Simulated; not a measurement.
# Timings for CHGeMgS: HF and r²SCAN

CHGeMgS has 5 atoms, and is taken here with a charge of −1 and with spin multiplicity 1. A run at the r²SCAN-D4/def2-SVPD level (114 basis functions) needed 3.9 s, on 2 threads of an Intel Xeon at 2.5 GHz (Skylake/Cascade Lake). Every run below took under ten seconds.

Neighbour distances: Mg–Ge 2.41 Å, Ge–C 1.85 Å, C–S 1.72 Å, C–H 1.12 Å. Single points, run with an electronic-structure code. Each one ran with 2 threads of an Intel Xeon at 2.5 GHz (Skylake/Cascade Lake).
- r²SCAN-D4 (def2-SVPD, 114 functions; no search from other starts): 3.9 s; energy −2713.41989 hartree
- HF (STO-3G, 42 functions): 0.65 s; energy −2679.66481 hartree

No cost ratio is given, since the runs differ in settings.

The r²SCAN-D4/def2-SVPD run was launched with `dft run input.yaml --threads 2 --pin off --max-ram 4350MiB --events-out events.jsonl --progress --plain --runs-dir runs`.

Times are wall-clock times, each measured once on a shared host, where other jobs can slow it. The times of the program are those of a development build of December 2026. Unless noted, its times include a search for a lower state from other starts. The results hold for the settings shown, and need not be converged.
